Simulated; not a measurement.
# How long does r²SCAN take for Cu4In3GaSe8?

The system is a periodic cell of composition Cu4In3GaSe8. A run at the r²SCAN level (32 atoms, 6×6×4 k mesh) took 5.1 min, on 8 threads of an Intel Xeon Platinum 8488C (Sapphire Rapids). Every run below took under ten minutes.

Cell: 32 atoms, space group C2, edges of 8.075, 8.075 and 11.489 Å, angles of 90°, 23.41 Å³ per atom. Single points with forces, stress and bands on a path, computed with an electronic-structure code. Settings: a 6×6×4 k mesh; no spin polarisation. Each run used 8 threads of an Intel Xeon Platinum 8488C (Sapphire Rapids).

| Method | Basis | Gap (eV) | Pressure (GPa) | Largest force (eV/Å) | Wall time |
| --- | --- | --- | --- | --- | --- |
| PBEsol | PAW, 420 eV | none | 0.0 | 0.002 | 2.9 min |
| r²SCAN | PAW, 500 eV | 0.16 | 1.2 | 0.210 | 5.1 min |

No cost ratio is given, since the runs differ in settings.

The r²SCAN run was launched with `dft run input.yaml --threads 8 --pin off --max-ram 22528MiB --backend cpu --events-out ev --progress --plain --runs-dir out`.

Times are wall-clock times, each measured once on a host shared with other jobs, which makes it rough. The program was a development build of December 2026, and later builds may differ in speed. Gaps are read on the k mesh, which can miss the band edges. The results hold for the settings shown, and need not be converged.
